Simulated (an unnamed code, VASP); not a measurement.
# What r²SCAN cost for CdTe

The system is a crystal of composition CdTe. A relaxation of cell and atoms at the r²SCAN+rVV10 level (4 atoms, 6×6×6 k mesh) needed 1.7 min in the unnamed code, on 2 threads of an AMD EPYC 7R13 (Zen 3).

Starting cell: 4 atoms, space group Cmcm, edges of 7.283, 7.283 and 4.133 Å, angles of 90°, 90° and 147.7°, 29.31 Å³ per atom. Relaxation of cell and atoms, run with the unnamed code. Settings: plane waves to 500 eV with PAW; a 6×6×6 k mesh; no spin polarisation. r²SCAN+rVV10 took 1.7 min on 2 threads of an AMD EPYC 7R13 (Zen 3). Result: relaxed volume 30.30 Å³/atom, no gap.

Another cell: 4 atoms, space group Cmcm, edges of 4.214, 4.214 and 5.269 Å, angles of 90°, 90° and 94.7°, 23.31 Å³ per atom. Single point with forces, stress and fields on a grid, run with VASP 6.6.1. Settings: plane waves to 500 eV with PAW (Cd, Te); a 12×12×10 k mesh; no spin polarisation; PBEsol. Result: no gap, pressure 10.4 GPa, largest force 0.034 eV/Å.

A busy host probably lengthened the run of PBEsol.

The r²SCAN+rVV10 run was launched with `dft run input.yaml --threads 2 --pin off --max-ram 29491MiB --backend cpu --events-out ev --progress --plain --runs-dir out`.

Each time is the wall time of a single run on a shared host, where other jobs can slow it. The unnamed code was a development build of December 2026, and later builds may differ in speed. The results hold for the settings shown, and need not be converged.
